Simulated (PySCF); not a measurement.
# How long does PBE0 take for C5H7NOSi?

C5H7NOSi (SMILES [SiH3]Oc1ccccn1) has 15 atoms, and is taken here as neutral and with spin multiplicity 1. An NMR calculation at the PBE0/pcseg-1 level (151 basis functions) took 25 s in PySCF, on 1 thread of an Arm Neoverse N1. Every run below took under a minute.

Neighbour distances include: Si–O 1.65 Å, C–O 1.33 Å, C–N 1.32 Å, C–C 1.38 to 1.40 Å. NMR calculations, computed with PySCF 2.14.0 (with in-house routines). Settings: density fitting. Each one ran with 1 thread of an Arm Neoverse N1.

| Method | Basis | Mean C shielding (ppm) | Mean H shielding (ppm) | HOMO–LUMO gap (eV) | Wall time | Notes |
| --- | --- | --- | --- | --- | --- | --- |
| PBE0 | pcseg-1 (151 functions) | 56.3 | 25.34 | 6.24 | 25 s |  |
| ωB97X | pcSseg-1 (178 functions) | 46.5 | 25.32 | 10.50 | 55 s | also fields on a grid |

No cost ratio is given, since the runs differ in settings.

Each time is the wall time of a single run on a host shared with other jobs, which makes it rough. The results hold for the settings shown, and need not be converged.
